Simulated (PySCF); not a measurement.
Timings for C9H10O: B97-2 and PBE0

C9H10O (SMILES COc1cccc2c1CC2) has 20 atoms, and is taken here as neutral and with spin multiplicity 1. An NMR calculation at the PBE0/pcSseg-1 level (220 basis functions) took 43 s in PySCF, on 1 thread of an Intel Xeon Platinum 8559C (Emerald Rapids).

Neighbour distances: C–O 1.35 to 1.40 Å, C–C 1.39 to 1.57 Å, C–H 1.09 to 1.10 Å. NMR calculations, computed with PySCF 2.14.0 (with in-house routines). Settings: pcSseg-1 (220 functions); density fitting. Each run used 1 thread of an Intel Xeon Platinum 8559C (Emerald Rapids).

Method  Mean C shielding (ppm)  Mean H shielding (ppm)  HOMO–LUMO gap (eV)  Wall time  Notes
B97-2   83.0                    27.00                   6.13                43 s
PBE0    81.9                    26.87                   6.40                43 s       also field gradients

No cost ratio is given, since the runs differ in settings.

Times are wall-clock times, each measured once on a host shared with other jobs, which makes it rough. The results hold for the settings shown, and need not be converged.
